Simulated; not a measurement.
# How long does r²SCAN take for CH3Cl2Si?

CH3Cl2Si has 7 atoms, and is taken here with a charge of +1 and with spin multiplicity 1. A run at the r²SCAN-D4/def2-SVP level (83 basis functions) took 1.1 s, on 2 threads of an Intel Xeon Platinum 8488C (Sapphire Rapids).

Neighbour distances include: Si–Cl 1.99 Å, C–Cl 1.69 Å, Cl–H 1.30 Å, Si–H 1.47 Å. No bond of normal length joins CH2Cl and SiHCl, which come within 12.31 Å. Single points, run with an electronic-structure code. Hardware for each run: 2 threads of an Intel Xeon Platinum 8488C (Sapphire Rapids).

| Method | Basis | Energy (hartree) | HOMO–LUMO gap (eV) | Wall time | Notes |
| --- | --- | --- | --- | --- | --- |
| r²SCAN-D4 | def2-SVP (83 functions) | −1248.75220 | 0.00 | 1.1 s | no search from other starts |
| HF | STO-3G (35 functions) | −1233.36996 | – | 0.16 s |  |

No ratio is drawn from the two times, since the runs differ in settings.

The r²SCAN-D4/def2-SVP run was launched with `dft run input.yaml --threads 2 --pin off --max-ram 4350MiB --events-out events.jsonl --progress --plain --runs-dir runs`.

Times are wall-clock times, each measured once on a shared host, where other jobs can slow it. The program was a development build of December 2026, and later builds may differ in speed. Unless noted, its times include a search for a lower state from other starts. The results hold for the settings shown, and need not be converged.
